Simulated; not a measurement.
# What PBEsol and HSE06 cost for MoAl31N32

The system is a supercell of composition MoAl31N32 with a charge of +3 per cell. A run at the HSE06 level (64 atoms, 1×1×1 shifted k mesh) took 1.8 min, on 7 threads of an Arm Neoverse V2. Every run below took under five minutes.

Starting cell: 64 atoms, edges of 8.755 Å, angles of 90°, 10.49 Å³ per atom. Relaxation of the atoms, run with an electronic-structure code. Further output: populations. Settings: plane waves to 420 eV with PAW; a 1×1×1 shifted k mesh; no spin polarisation; symmetry off. PBEsol took 22 s on 7 threads of an Arm Neoverse V2. Result: gap 2.14 eV.

Cell: 64 atoms, edges of 8.755 Å, angles of 90°, 10.49 Å³ per atom. Its atoms' positions may differ from those above. Single point with forces, populations and analysis of states, computed with an electronic-structure code. Settings: plane waves to 420 eV with PAW; a 1×1×1 shifted k mesh; no spin polarisation; symmetry off. HSE06 took 1.8 min on 7 threads of an Arm Neoverse V2. Result: gap 3.27 eV, largest force 0.470 eV/Å.

The HSE06 run was launched with `dft run in.yaml --threads 7 --pin off --max-ram 13300MiB --runs-dir r --events-out ev --progress --plain`.

Times are wall-clock times, each measured once on a host shared with other jobs, which makes it rough. The times of the program are those of a development build of December 2026. Gaps lie between the cell's highest filled and lowest empty level on the k mesh. The 1×1×1 mesh is coarse, and a denser one would cost more. The results hold for the settings shown, and need not be converged.
